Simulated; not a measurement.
# What r²SCAN and CCSD(T) cost for C3H5FGeN2

C3H5FGeN2 (SMILES Fc1cc[n]([GeH3])n1) has 12 atoms, and is taken here as neutral and with spin multiplicity 1. A run at the CCSD(T)/def2-SVP level (141 basis functions) needed 84 s, on 2 threads of an Intel Xeon at 2.5 GHz (Skylake/Cascade Lake). Every run below took under five minutes.

Neighbour distances include: Ge–N 1.87 Å, C–F 1.32 Å, N–N 1.35 Å, C–N 1.31 to 1.36 Å. Single points, run with an electronic-structure code. Each run used 2 threads of an Intel Xeon at 2.5 GHz (Skylake/Cascade Lake).
- MP2 (def2-TZVPP, 304 functions; 15 frozen orbitals): 34 s; energy −2401.69124 hartree, correlation energy −1.37774 hartree
- CCSD(T) (def2-SVP, 141 functions; 15 frozen orbitals): 84 s; energy −2400.86618 hartree, correlation energy −1.19674 hartree

No ratio is drawn from the two times, since the runs differ in settings.

Another geometry was used too. Neighbour distances include: Ge–N 1.84 Å, C–F 1.33 Å, N–N 1.34 Å, C–N 1.31 to 1.35 Å. Single point, run with an electronic-structure code. Settings: def2-SVP (141 functions); no search from other starts. r²SCAN-D4 took 12 s on 2 threads of an Intel Xeon at 2.5 GHz (Skylake/Cascade Lake). Result: energy −2402.96800 hartree, HOMO–LUMO gap 5.76 eV.

The CCSD(T)/def2-SVP run was launched with `dft run input.yaml --threads 2 --pin off --max-ram 5220MiB --events-out events.jsonl --progress --plain --runs-dir runs`.

Each time is the wall time of a single run on a host shared with other jobs, which makes it rough. The times of the program are those of a development build of December 2026. Unless noted, its times include a search for a lower state from other starts. Results belong to these settings; their convergence is not shown here.
